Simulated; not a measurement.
# What LDA and CCSD(T) cost for C3H5GaO

C3H5GaO (SMILES OC#C[CH2][GaH2]) has 10 atoms, and is taken here as neutral and with spin multiplicity 1. A run at the CCSD(T)/def2-TZVPP level (242 basis functions) finished in 56 s, on 4 threads of an AMD EPYC 9R45 (Zen 5). Every run below took under a minute.

Neighbour distances include: Ga–C 1.99 Å, C–O 1.31 Å, C–C 1.20 to 1.44 Å, Ga–H 1.57 Å. Single points, computed with an electronic-structure code. Each run used 4 threads of an AMD EPYC 9R45 (Zen 5).

| Method | Basis | Energy (hartree) | Correlation energy (hartree) | HOMO–LUMO gap (eV) | Dipole (D) | Wall time | Notes |
| --- | --- | --- | --- | --- | --- | --- | --- |
| LDA | def2-TZVPP (242 functions) | −2112.71979 | – | 2.98 | – | 0.60 s |  |
| BLYP-D4 | def2-TZVPP (242 functions) | −2117.40001 | – | 2.98 | – | 0.85 s |  |
| B97M-V | def2-TZVPP (242 functions) | −2116.98844 | – | 3.39 | – | 2.7 s |  |
| r²SCAN-D4 | def2-TZVPP (242 functions) | −2117.25618 | – | 3.59 | 1.18 | 1.6 s | also forces |
| HSE06-D4 | def2-TZVPP (242 functions) | −2116.89253 | – | 4.33 | – | 1.4 s |  |
| PBE0-D4 | def2-TZVPP (242 functions) | −2116.90366 | – | 5.09 | – | 1.2 s |  |
| ωB97X-V | def2-TZVPP (242 functions) | −2117.13645 | – | 9.29 | – | 2.8 s |  |
| PBE-QIDH | def2-TZVPP (242 functions) | −2116.52867 | – | – | – | 2.1 s | 13 frozen orbitals |
| MP2 | def2-QZVPP (467 functions) | −2115.88331 | −1.23425 | – | – | 8.5 s | 13 frozen orbitals |
| RPA@PBE | def2-TZVPP (242 functions) | −2116.01008 | −1.47939 | – | – | 2.5 s | 13 frozen orbitals |
| CCSD(T) | def2-TZVPP (242 functions) | −2115.59907 | −0.99886 | – | – | 56 s | 13 frozen orbitals |

On like hardware and at like settings, PBE-QIDH/def2-TZVPP took about 0.81 times as long as B97M-V/def2-TZVPP, RPA@PBE/def2-TZVPP about as long and CCSD(T)/def2-TZVPP about 21 times. A ratio under one can come from fewer iterations or a quieter host. No ratio to B97M-V/def2-TZVPP is drawn for MP2/def2-QZVPP, since the runs differ in settings.

The CCSD(T)/def2-TZVPP run was launched with `dft run in.yaml --threads 4 --pin off --events-out ev --progress --plain --max-ram 10444MiB`.

Each time is the wall time of a single run on a host shared with other jobs, which makes it rough. The times of the program are those of a development build of December 2026. Unless noted, its times include a search for a lower state from other starts. Results belong to these settings; their convergence is not shown here.
